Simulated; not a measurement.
# The cost of calculations on Si2H5Cl3F2

Si2H5Cl3F2 has 12 atoms, and is taken here as neutral and with spin multiplicity 1. A run at the CCSD(T)/def2-TZVPP level (342 basis functions) took 8.5 s, on one NVIDIA H100 GPU and 2 threads of an AMD EPYC 7R13 (Zen 3). Every run below took under ten seconds.

Neighbour distances: Si–Cl 2.04 to 2.09 Å, Si–Si 2.35 Å, Si–H 1.48 to 1.49 Å, F–H 0.94 Å. No bond of normal length joins Si2H3Cl3, HF and HF, which come within 1.68 Å. The geometry need not be a minimum. Single points, computed with an electronic-structure code.

| Method | Basis | Energy (hartree) | Correlation energy (hartree) | HOMO–LUMO gap (eV) | Wall time | Hardware | Notes |
| --- | --- | --- | --- | --- | --- | --- | --- |
| LDA | def2-TZVPP (342 functions) | −2154.52657 | – | – | 2.5 s | 1 × NVIDIA H100 + 2 threads, AMD EPYC 7R13 (Zen 3) |  |
| PBE-D4 | def2-TZVPP (342 functions) | −2161.56096 | – | – | 2.1 s | 1 × NVIDIA H100 + 2 threads, AMD EPYC 7R13 (Zen 3) |  |
| B97M-V | def2-TZVPP (342 functions) | −2162.02614 | – | – | 3.1 s | 1 × NVIDIA H100 + 2 threads, AMD EPYC 7R13 (Zen 3) |  |
| r²SCAN-D4 | def2-TZVPP (342 functions) | −2162.38417 | – | – | 2.1 s | 1 × NVIDIA H100 + 2 threads, AMD EPYC 7R13 (Zen 3) |  |
| HF | STO-3G (60 functions) | −2134.03128 | – | – | 0.61 s | 2 threads, AMD EPYC 7R13 (Zen 3) |  |
| B3LYP-D4 | def2-TZVPP (342 functions) | −2162.71471 | – | – | 2.3 s | 1 × NVIDIA H100 + 2 threads, AMD EPYC 7R13 (Zen 3) |  |
| PBE0-D4 | def2-TZVPP (342 functions) | −2161.72886 | – | 7.80 | 2.0 s | 1 × NVIDIA H100 + 2 threads, AMD EPYC 7R13 (Zen 3) |  |
| ωB97M-V | def2-TZVPP (342 functions) | −2162.43963 | – | – | 4.1 s | 1 × NVIDIA H100 + 2 threads, AMD EPYC 7R13 (Zen 3) |  |
| B2PLYP | def2-TZVPP (342 functions) | −2161.86609 | – | – | 3.0 s | 1 × NVIDIA H100 + 2 threads, AMD EPYC 7R13 (Zen 3) | 27 frozen orbitals |
| MP2 | def2-QZVPP (614 functions) | −2160.02270 | −1.48971 | – | 4.6 s | 1 × NVIDIA H100 + 2 threads, AMD EPYC 7R13 (Zen 3) | 27 frozen orbitals |
| RPA@PBE | def2-TZVPP (342 functions) | −2160.57224 | −2.19824 | – | 3.3 s | 1 × NVIDIA H100 + 2 threads, AMD EPYC 7R13 (Zen 3) | 27 frozen orbitals |
| CCSD(T) | def2-TZVPP (342 functions) | −2159.95239 | −1.48409 | – | 8.5 s | 1 × NVIDIA H100 + 2 threads, AMD EPYC 7R13 (Zen 3) | 27 frozen orbitals |

No ratio to PBE-D4/def2-TZVPP is drawn for the higher levels, because of different settings or a GPU on a shared host.

The CCSD(T)/def2-TZVPP run was launched with `dft run in.yaml --threads 2 --pin off --events-out ev --progress --plain --max-ram 20480MiB --backend cuda --devices 0, --max-vram 18GiB`.

Times are wall-clock times, each measured once on a host shared with other jobs, which makes it rough. Other jobs may have used the GPU too. The times of the program are those of a development build of December 2026. Unless noted, its times include a search for a lower state from other starts. The results hold for the settings shown, and need not be converged.
